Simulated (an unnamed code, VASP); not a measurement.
What PBE and B3LYP cost for BN

The system is a periodic cell of composition BN. A run at the B3LYP level (36 atoms, 1×1×1 shifted k mesh) needed 5.0 s in the unnamed code, on 8 threads of an Intel Xeon 6975P-C (Granite Rapids).

Cell: 36 atoms, space group P6_3/mmc, edges of 7.465, 7.465 and 6.495 Å, angles of 90°, 90° and 120°, 8.71 Å³ per atom. Single points with forces, run with the unnamed code. Settings: a 1×1×1 shifted k mesh; no spin polarisation.

Method  Basis                         Gap (eV)  Pressure (GPa)  Largest force (eV/Å)  Wall time  Hardware                                              Notes
LDA     PAW (an earlier set), 420 eV  4.65      0.2             0.223                 0.88 s     8 threads, Intel Xeon Platinum 8259CL (Cascade Lake)  also stress
PBE     PAW (an earlier set), 420 eV  4.82      –               0.221                 0.71 s     8 threads, Intel Xeon Platinum 8259CL (Cascade Lake)
r²SCAN  PAW (an earlier set), 500 eV  5.42      4.4             0.226                 1.4 s      8 threads, Intel Xeon Platinum 8259CL (Cascade Lake)  also stress
B3LYP   PAW (an earlier set), 420 eV  6.64      –               0.219                 5.0 s      8 threads, Intel Xeon 6975P-C (Granite Rapids)
HSE06   PAW (an earlier set), 420 eV  6.26      3.3             0.227                 11 s       8 threads, Intel Xeon Platinum 8259CL (Cascade Lake)  also stress
HSE06   PAW (an earlier set), 420 eV  6.26      3.3             0.227                 25 s       1 × NVIDIA H100 + 2 threads, AMD EPYC 7R13 (Zen 3)    also stress
PBE0    PAW (an earlier set), 420 eV  7.03      –               0.227                 9.9 s      8 threads, Intel Xeon Platinum 8259CL (Cascade Lake)

No ratio to PBE is drawn for the higher levels, since the runs differ in hardware or settings. From PBE to B3LYP the gap goes from 4.82 to 6.64 eV.

The cell is the same as above. Single points with forces and stress, run with VASP 6.6.1. Settings: no spin polarisation.

Method  Basis               k mesh         Gap (eV)  Pressure (GPa)  Largest force (eV/Å)  Hardware                                         Notes
PBE     PAW (B, N), 520 eV  1×1×1 shifted  4.82      8.7             0.000                 1 MPI rank, Intel Xeon 6975P-C (Granite Rapids)
r²SCAN  PAW (B, N), 770 eV  1×1×1 shifted  5.47      5.2             0.229                 1 MPI rank, AMD EPYC (Zen 5)                     symmetry off
PBE0    PAW (B, N), 520 eV  1×1×1          7.38      3.6             0.000                 1 MPI rank, AMD EPYC (Zen 5)                     PRECFOCK = Fast

The B3LYP run was launched with:
    dft run input.yaml --threads 8 --pin off --max-ram 18841MiB --backend cpu --events-out ev --progress --plain --runs-dir out

Each time is the wall time of a single run on a shared host, where other jobs can slow it. Other jobs may have used the GPU too. The times of the unnamed code are those of a development build of December 2026. Gaps are read on the k mesh, which can miss the band edges. The 1×1×1 mesh is coarse, and a denser one would cost more. The results hold for the settings shown, and need not be converged.
